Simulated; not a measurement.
Timings for CHCl3Mo: PBE, CCSD(T) and more

CHCl3Mo has 6 atoms, and is taken here as neutral and with spin multiplicity 1. A run at the CCSD(T)/def2-TZVP level (188 basis functions) finished in 74 s, on 4 threads of an Arm Neoverse V2, building on an earlier run. Every run below took under five minutes.

Neighbour distances: Mo–Cl 2.26 Å, Mo–C 1.70 Å, C–H 1.09 Å. Single points, computed with an electronic-structure code. Settings: no search from other starts. Each run used 4 threads of an Arm Neoverse V2.

Method      Basis                      Energy (hartree)  Correlation energy (hartree)  HOMO–LUMO gap (eV)  Dipole (D)  Wall time  Notes
BLYP-D4     def2-TZVP (188 functions)  −1487.68625       –                             2.59                –           1.9 s      core potential; started from an earlier run
PBE-D4      def2-TZVP (188 functions)  −1487.13563       –                             2.63                –           1.6 s      core potential; started from an earlier run
r²SCAN-D4   def2-TZVP (188 functions)  −1487.63096       –                             2.92                1.20        4.6 s      core potential; started from an earlier run; also forces
HF          STO-3G (60 functions)      −5337.84422       –                             12.18               –           0.30 s
B3LYP-D4    def2-TZVP (188 functions)  −1487.77406       –                             4.23                –           2.8 s      core potential; started from an earlier run
PBE0-D4     def2-TZVP (188 functions)  −1487.18273       –                             4.68                –           2.7 s      core potential; started from an earlier run
r²SCANh-D4  def2-TZVP (188 functions)  −1487.59478       –                             3.70                –           4.9 s      core potential; started from an earlier run
B2PLYP      def2-TZVP (188 functions)  −1487.16977       –                             –                   –           4.1 s      16 frozen orbitals; core potential; started from an earlier run
RPA@PBE     def2-TZVP (188 functions)  −1486.31975       −1.80915                      –                   –           3.5 s      16 frozen orbitals; core potential; started from an earlier run
CCSD(T)     def2-TZVP (188 functions)  −1485.87315       −1.28013                      –                   –           74 s       16 frozen orbitals; core potential; started from an earlier run

No ratio to PBE-D4/def2-TZVP is drawn for the higher levels, because of different settings or a start from an earlier run.

The CCSD(T)/def2-TZVP run was launched with:
    dft run in.yaml --threads 4 --pin off --events-out ev --progress --plain --max-ram 3916MiB

Times are wall-clock times, each measured once on a shared host, where other jobs can slow it. The times of the program are those of a development build of December 2026. Results belong to these settings; their convergence is not shown here.
